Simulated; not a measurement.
# How long does r²SCAN take for NiGe2O5?

The system is a crystal of composition NiGe2O5. A run at the r²SCAN level (8 atoms, 6×6×10 k mesh) finished in 3.8 min, on 1 thread of an Arm Neoverse V2. Every run below took under five minutes.

Cell: 8 atoms, space group P4/mmm, edges of 6.595, 6.595 and 3.236 Å, angles of 90°, 17.59 Å³ per atom. Single points with forces, stress and populations, run with an electronic-structure code. Settings: a 6×6×10 k mesh; spin-polarised. Each one ran with 1 thread of an Arm Neoverse V2.
- PBE (plane waves to 420 eV with PAW; also DOS and fields on a grid): 3.6 min; no gap, pressure 0.0 GPa, largest force 0.000 eV/Å, net moment 2.17 μB
- r²SCAN (plane waves to 500 eV with PAW): 3.8 min; no gap, pressure −4.0 GPa, largest force 0.145 eV/Å, net moment 2.32 μB

No ratio is drawn from the two times, since the runs differ in settings.

The r²SCAN run was launched with `dft run input.yaml --threads 1 --pin off --max-ram 2560MiB --backend cpu --events-out ev --progress --plain --runs-dir out`.

Each time is the wall time of a single run on a shared host, where other jobs can slow it. The times of the program are those of a development build of December 2026. With spin, its times can include a search for a lower state. Some runs may not have reached the lowest state. The results hold for the settings shown, and need not be converged.
